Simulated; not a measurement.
# How long does r²SCAN take for C4H6BrF?

C4H6BrF (SMILES CC(Br)=CCF) has 12 atoms, and is taken here as neutral and with spin multiplicity 1. A run at the r²SCAN-D4/def2-SVP level (132 basis functions) finished in 1.4 s, on 4 threads of an Intel Xeon Platinum 8259CL (Cascade Lake). Every run below took under ten seconds.

Neighbour distances: C–Br 1.93 Å, C–F 1.37 Å, C–C 1.33 to 1.50 Å, C–H 1.08 to 1.10 Å. Single points, computed with an electronic-structure code. Hardware for each run: 4 threads of an Intel Xeon Platinum 8259CL (Cascade Lake).
- r²SCAN-D4 (def2-SVP, 132 functions; no search from other starts): 1.4 s; energy −2829.35638 hartree
- HF (STO-3G, 49 functions): 0.26 s; energy −2795.78052 hartree

No cost ratio is given, since the runs differ in settings.

The r²SCAN-D4/def2-SVP run was launched with `dft run input.yaml --threads 4 --pin off --max-ram 7830MiB --events-out events.jsonl --progress --plain --runs-dir runs`.

Each time is the wall time of a single run on a shared host, where other jobs can slow it. The program was a development build of December 2026, and later builds may differ in speed. Unless noted, its times include a search for a lower state from other starts. The results hold for the settings shown, and need not be converged.
